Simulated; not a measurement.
# How long does r²SCAN take for SnSeSF?

SnSeSF has 4 atoms, and is taken here as neutral and with spin multiplicity 2. A run at the r²SCAN-D4/def2-SVP level (90 basis functions) finished in 3.6 s, on 2 threads of an Arm Neoverse V1.

Neighbour distances: Sn–S 2.29 Å, Se–F 1.92 Å. No bond of normal length joins SeF and SnS, which come within 2.66 Å. Single points, run with an electronic-structure code. Settings: unrestricted. Hardware for each run: 2 threads of an Arm Neoverse V1.
- r²SCAN-D4 (def2-SVP, 90 functions; no search from other starts; core potential): 3.6 s; energy −3113.38618 hartree
- HF (STO-3G, 59 functions): 13 s; energy −8827.97735 hartree

No cost ratio is given, since the runs differ in settings. ⟨S²⟩ of the unrestricted determinant reaches 1.70, against 0.75 for a pure spin state.

The r²SCAN-D4/def2-SVP run was launched with `dft run input.yaml --threads 2 --pin off --max-ram 4350MiB --events-out events.jsonl --progress --plain --runs-dir runs`.

Times are wall-clock times, each measured once on a shared host, where other jobs can slow it. The times of the program are those of a development build of December 2026. Unless noted, its times include a search for a lower state from other starts. Results belong to these settings; their convergence is not shown here.
